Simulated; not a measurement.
# The cost of calculations on Ga5F

Ga5F has 6 atoms, and is taken here as neutral and with spin multiplicity 1. A run at the CCSD(T)/def2-SVP level (174 basis functions) needed 1.9 min, on 4 threads of an Arm Neoverse V2, building on an earlier run. Every run below took under five minutes.

Neighbour distances: Ga–Ga 2.45 to 2.93 Å, Ga–F 1.94 to 2.07 Å. Single points, run with an electronic-structure code. Settings: no search from other starts. Hardware for each run: 4 threads of an Arm Neoverse V2.

| Method | Basis | Energy (hartree) | Correlation energy (hartree) | HOMO–LUMO gap (eV) | Dipole (D) | Wall time | Notes |
| --- | --- | --- | --- | --- | --- | --- | --- |
| PBE-D4 | def2-TZVP (271 functions) | −9722.74420 | – | 1.05 | 0.71 | 6.0 s | started from an earlier run; also forces |
| r²SCAN-D4 | def2-TZVP (271 functions) | −9724.16290 | – | 1.22 | – | 11 s | started from an earlier run |
| HF | STO-3G (95 functions) | −9602.31611 | – | 6.23 | – | 9.5 s |  |
| B3LYP-D4 | def2-TZVP (271 functions) | −9724.52152 | – | 1.91 | – | 13 s | started from an earlier run |
| HSE06-D4 | def2-TZVP (271 functions) | −9722.89881 | – | 1.52 | – | 13 s | started from an earlier run |
| PBE0-D4 | def2-TZVP (271 functions) | −9722.90240 | – | 2.20 | – | 17 s | started from an earlier run |
| PBE-QIDH | def2-TZVP (271 functions) | −9721.17143 | – | – | – | 20 s | 46 frozen orbitals; started from an earlier run |
| MP2 | def2-TZVP (271 functions) | −9717.12081 | −1.36977 | – | – | 23 s | 46 frozen orbitals; started from an earlier run |
| CCSD(T) | def2-SVP (174 functions) | −9715.63401 | −1.25367 | – | – | 1.9 min | 46 frozen orbitals; started from an earlier run |

No ratio to PBE-D4/def2-TZVP is drawn for the higher levels, since the runs differ in settings.

The CCSD(T)/def2-SVP run was launched with `dft run in.yaml --threads 4 --pin off --events-out ev --progress --plain --max-ram 4787MiB`.

Each time is the wall time of a single run on a shared host, where other jobs can slow it. The program was a development build of December 2026, and later builds may differ in speed. Results belong to these settings; their convergence is not shown here.
